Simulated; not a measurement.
# Timings for MgSi2H6: PBE, CCSD(T) and more

MgSi2H6 has 9 atoms, and is taken here as neutral and with spin multiplicity 1. A run at the CCSD(T)/def2-TZVPP level (200 basis functions) finished in 37 s, on 2 threads of an Intel Xeon Platinum 8223CL. Every run below took under a minute.

Neighbour distances: Si–Si 2.34 Å, Si–H 1.49 Å. No bond of normal length joins Mg and Si2H6, which come within 3.50 Å. Single points, run with an electronic-structure code. Settings: def2-TZVPP (200 functions). Each run used 2 threads of an Intel Xeon Platinum 8223CL.

| Method | Energy (hartree) | Correlation energy (hartree) | HOMO–LUMO gap (eV) | Wall time | Notes |
| --- | --- | --- | --- | --- | --- |
| PBE-D4 | −782.22666 | – | – | 1.9 s |  |
| r²SCAN-D4 | −782.56764 | – | – | 3.1 s |  |
| B3LYP-D4 | −782.74797 | – | – | 2.4 s |  |
| PBE0-D4 | −782.30833 | – | 4.60 | 2.6 s |  |
| ωB97M-V | −782.58308 | – | – | 7.5 s |  |
| CCSD(T) | −781.49924 | −0.53195 | – | 37 s | 11 frozen orbitals |

At the same numerical settings on the same kind of machine, r²SCAN-D4 took about 1.6 times as long as PBE-D4, ωB97M-V about 4.0 times and CCSD(T) about 19 times.

The CCSD(T) run was launched with `dft run in.yaml --threads 2 --pin off --events-out ev --progress --plain --max-ram 4352MiB`.

Times are wall-clock times, each measured once on a host shared with other jobs, which makes it rough. The program was a development build of December 2026, and later builds may differ in speed. Unless noted, its times include a search for a lower state from other starts. The results hold for the settings shown, and need not be converged.
